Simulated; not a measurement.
# Timings for C2H7ClSi: PBE, CCSD(T) and more

C2H7ClSi has 11 atoms, and is taken here as neutral and with spin multiplicity 1. A run at the CCSD(T)/def2-TZVPP level (244 basis functions) took 75 s, on 8 threads of an Arm Neoverse N1. Every run below took under five minutes.

Neighbour distances include: Si–Cl 2.11 Å, Si–C 2.09 Å, C–C 1.60 Å, Si–H 1.37 to 1.66 Å. No bond of normal length joins C2H6ClSi and H, which come within 1.44 Å. The geometry need not be a minimum. Single points, run with an electronic-structure code. Settings: def2-TZVPP (244 functions). Hardware for each run: 8 threads of an Arm Neoverse N1.

| Method | Energy (hartree) | Correlation energy (hartree) | HOMO–LUMO gap (eV) | Dipole (D) | Wall time | Notes |
| --- | --- | --- | --- | --- | --- | --- |
| PBE-D4 | −829.60524 | – | – | 3.22 | 2.1 s | also forces |
| B97M-V | −829.85987 | – | – | 3.38 | 8.5 s | also forces |
| r²SCAN-D4 | −829.94485 | – | – | 3.35 | 4.1 s | also forces |
| HSE06-D4 | −829.66179 | – | – | 3.38 | 3.8 s | also forces |
| PBE0-D4 | −829.68180 | – | 6.91 | 3.39 | 3.8 s | also forces |
| ωB97M-V | −829.94843 | – | – | 3.40 | 9.0 s | also forces |
| CCSD(T) | −828.93453 | −0.77458 | – | – | 75 s | 12 frozen orbitals |

At the same numerical settings on the same kind of machine, r²SCAN-D4 took about 1.9 times as long as PBE-D4, and ωB97M-V about 4.2 times. No ratio to PBE-D4 is drawn for CCSD(T), since the runs differ in settings.

The CCSD(T) run was launched with `dft run in.yaml --threads 8 --pin off --events-out ev --progress --plain --max-ram 10444MiB`.

Each time is the wall time of a single run on a shared host, where other jobs can slow it. The times of the program are those of a development build of December 2026. Unless noted, its times include a search for a lower state from other starts. The results hold for the settings shown, and need not be converged.
